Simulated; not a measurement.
# The cost of calculations on Al4B2

Al4B2 has 6 atoms, and is taken here as neutral and with spin multiplicity 3, which need not be its ground state. A run at the CCSD(T)/def2-TZVPP level (230 basis functions) needed 7.2 min, on 4 threads of an Intel Xeon Platinum 8581C (Emerald Rapids), building on an earlier run.

Neighbour distances: Al–Al 2.68 to 2.78 Å, Al–B 2.02 to 2.27 Å, B–B 1.63 Å. Single points, computed with an electronic-structure code. Settings: unrestricted; no search from other starts; started from an earlier run. Hardware for each run: 4 threads of an Intel Xeon Platinum 8581C (Emerald Rapids).

| Method | Basis | Energy (hartree) | Correlation energy (hartree) | Wall time | Notes |
| --- | --- | --- | --- | --- | --- |
| PBE-D4 | def2-TZVP (210 functions) | −1018.74870 | – | 2.7 s |  |
| r²SCAN-D4 | def2-TZVP (210 functions) | −1019.20266 | – | 6.0 s |  |
| HF | def2-TZVP (210 functions) | −1016.91123 | – | 8.5 s |  |
| PBE0-D4 | def2-TZVP (210 functions) | −1018.82517 | – | 5.5 s |  |
| B2PLYP | def2-TZVP (210 functions) | −1018.81003 | – | 7.0 s | 22 frozen orbitals |
| MP2 | def2-TZVP (210 functions) | −1017.35366 | −0.44242 | 4.5 s | 22 frozen orbitals |
| CCSD(T) | def2-TZVPP (230 functions) | −1017.44106 | −0.52956 | 7.2 min | 22 frozen orbitals |

No ratio to PBE-D4/def2-TZVP is drawn for the higher levels, because of different settings or a start from an earlier run. ⟨S²⟩ of the unrestricted determinant reaches 2.61, against 2.00 for a pure spin state. The T1 diagnostic reaches 0.068, so coupled cluster is less dependable here than usual.

The CCSD(T)/def2-TZVPP run was launched with `dft run in.yaml --threads 4 --pin off --events-out ev --progress --plain --max-ram 4787MiB`.

Each time is the wall time of a single run on a host shared with other jobs, which makes it rough. The times of the program are those of a development build of December 2026. The results hold for the settings shown, and need not be converged.
